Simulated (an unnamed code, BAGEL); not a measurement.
# Timings for C2H4ClF: HF and PBE0

C2H4ClF has 8 atoms, and is taken here with a charge of −1 and with spin multiplicity 2. A run at the PBE0/def2-TZVPD level (196 basis functions) needed 10 s in the unnamed code, on 2 threads of an Arm Neoverse V1.

Neighbour distances: C–Cl 1.79 Å, C–F 1.35 Å, C–C 1.50 Å, C–H 1.10 Å. Single point, run with the unnamed code. Settings: def2-TZVPD (196 functions); unrestricted; no search from other starts. PBE0 took 10 s on 2 threads of an Arm Neoverse V1. Result: energy −638.36847 hartree.

Another geometry was used too. Neighbour distances: C–Cl 1.78 Å, C–F 1.36 Å, C–C 1.50 Å, C–H 1.09 Å. Single point, computed with BAGEL 1.2.2. Settings: 6-311+G** (120 functions); unrestricted; density fitting with qzvpp-jkfit. HF took 6.3 s on 1 thread of an Arm Neoverse V2. Result: energy −636.99695 hartree.

The PBE0/def2-TZVPD run was launched with `dft run input.yaml --threads 2 --pin off --max-ram 4350MiB --events-out events.jsonl --progress --plain --runs-dir runs`.

Each time is the wall time of a single run on a host shared with other jobs, which makes it rough. The unnamed code was a development build of December 2026, and later builds may differ in speed. Results belong to these settings; their convergence is not shown here.
